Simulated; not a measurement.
# The cost of calculations on Li4Bi2O5

The system is a periodic cell of composition Li4Bi2O5. A run at the r²SCAN level (22 atoms, 5×3×3 k mesh) finished in 2.3 min, on 1 thread of an Intel Xeon Platinum 8259CL (Cascade Lake). Every run below took under five minutes.

Cell: 22 atoms, space group P-1, edges of 5.541, 7.691 and 7.981 Å, angles of 89.3°, 70.5° and 71.9°, 13.77 Å³ per atom. Single points with forces, stress, populations, fields on a grid and field gradients, run with an electronic-structure code. Settings: a 5×3×3 k mesh; no spin polarisation. Each one ran with 1 thread of an Intel Xeon Platinum 8259CL (Cascade Lake).
- PBE (plane waves to 420 eV with PAW): 77 s; gap 2.72 eV, pressure −1.0 GPa, largest force 0.213 eV/Å
- r²SCAN (plane waves to 500 eV with PAW): 2.3 min; gap 3.09 eV, pressure −4.1 GPa, largest force 0.662 eV/Å

No ratio is drawn from the two times, since the runs differ in settings.

The r²SCAN run was launched with `dft run input.yaml --threads 1 --pin off --max-ram 2560MiB --backend cpu --events-out ev --progress --plain --runs-dir out`.

Each time is the wall time of a single run on a host shared with other jobs, which makes it rough. The program was a development build of December 2026, and later builds may differ in speed. Gaps are read on the k mesh, which can miss the band edges. Results belong to these settings; their convergence is not shown here.
